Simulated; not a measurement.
# What HF and r²SCAN cost for NaBH2O2

NaBH2O2 has 6 atoms, and is taken here as neutral and with spin multiplicity 1. A run at the r²SCAN-D4/def2-SVP level (67 basis functions) needed 2.6 s, on 1 thread of an Intel Xeon at 2.5 GHz (Skylake/Cascade Lake).

Neighbour distances: Na–O 2.13 Å, B–O 1.20 to 1.29 Å, Na–H 1.58 Å, O–H 0.95 Å. Single points, run with an electronic-structure code. Hardware for each run: 1 thread of an Intel Xeon at 2.5 GHz (Skylake/Cascade Lake).

| Method | Basis | Energy (hartree) | Wall time | Notes |
| --- | --- | --- | --- | --- |
| r²SCAN-D4 | def2-SVP (67 functions) | −338.52075 | 2.6 s | no search from other starts |
| HF | STO-3G (26 functions) | −333.04813 | 0.40 s |  |

No cost ratio is given, since the runs differ in settings.

The r²SCAN-D4/def2-SVP run was launched with `dft run input.yaml --threads 1 --pin off --max-ram 2610MiB --events-out events.jsonl --progress --plain --runs-dir runs`.

Each time is the wall time of a single run on a host shared with other jobs, which makes it rough. The program was a development build of December 2026, and later builds may differ in speed. Unless noted, its times include a search for a lower state from other starts. Results belong to these settings; their convergence is not shown here.
